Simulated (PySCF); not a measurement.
# How long does PBE0 take for C4H5ClSe?

C4H5ClSe (SMILES ClC1=CCC[Se]1) has 11 atoms, and is taken here as neutral and with spin multiplicity 1. An NMR calculation at the PBE0/pcSseg-1 level (158 basis functions) finished in 15 s in PySCF, on 1 thread of an Arm Neoverse V2. Every run below took under a minute.

Neighbour distances: C–Se 1.91 to 1.98 Å, C–Cl 1.71 Å, C–C 1.33 to 1.53 Å, C–H 1.08 to 1.09 Å. NMR calculations with field gradients, computed with PySCF 2.14.0 (with in-house routines). Settings: density fitting. Each run used 1 thread of an Arm Neoverse V2.

| Method | Basis | Mean C shielding (ppm) | Mean H shielding (ppm) | HOMO–LUMO gap (eV) | Wall time | Notes |
| --- | --- | --- | --- | --- | --- | --- |
| revPBE | ANO-RCC-VDZP (126 functions) | 101.1 | 28.05 | 3.66 | 54 s | also a triplet excitation |
| PBE0 | pcSseg-1 (158 functions) | 98.3 | 28.02 | 5.75 | 15 s |  |

No cost ratio is given, since the runs differ in settings.

Times are wall-clock times, each measured once on a shared host, where other jobs can slow it. The results hold for the settings shown, and need not be converged.
